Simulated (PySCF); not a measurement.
# What KT2 and PBE0 cost for C5H14OP

C5H14OP (SMILES CCCC[PH2+]CO) has 21 atoms, and is taken here with a charge of +1 and with spin multiplicity 1. An NMR calculation at the PBE0/pcSseg-1 level (196 basis functions) needed 30 s in PySCF, on 1 thread of an Intel Xeon Platinum 8488C (Sapphire Rapids). Every run below took under a minute.

Neighbour distances include: C–P 1.81 to 1.83 Å, C–O 1.38 Å, C–C 1.52 to 1.53 Å, P–H 1.41 Å. NMR calculations, run with PySCF 2.14.0 (with in-house routines). Settings: pcSseg-1 (196 functions); density fitting. Hardware for each run: 1 thread of an Intel Xeon Platinum 8488C (Sapphire Rapids).

| Method | Mean C shielding (ppm) | Mean H shielding (ppm) | HOMO–LUMO gap (eV) | Wall time | Notes |
| --- | --- | --- | --- | --- | --- |
| KT2 | 152.9 | 28.43 | 5.95 | 49 s |  |
| PBE0 | 156.3 | 28.57 | 8.91 | 30 s | continuum solvent, water |

No ratio is drawn from the two times, since the runs differ in settings.

Each time is the wall time of a single run on a shared host, where other jobs can slow it. Results belong to these settings; their convergence is not shown here.
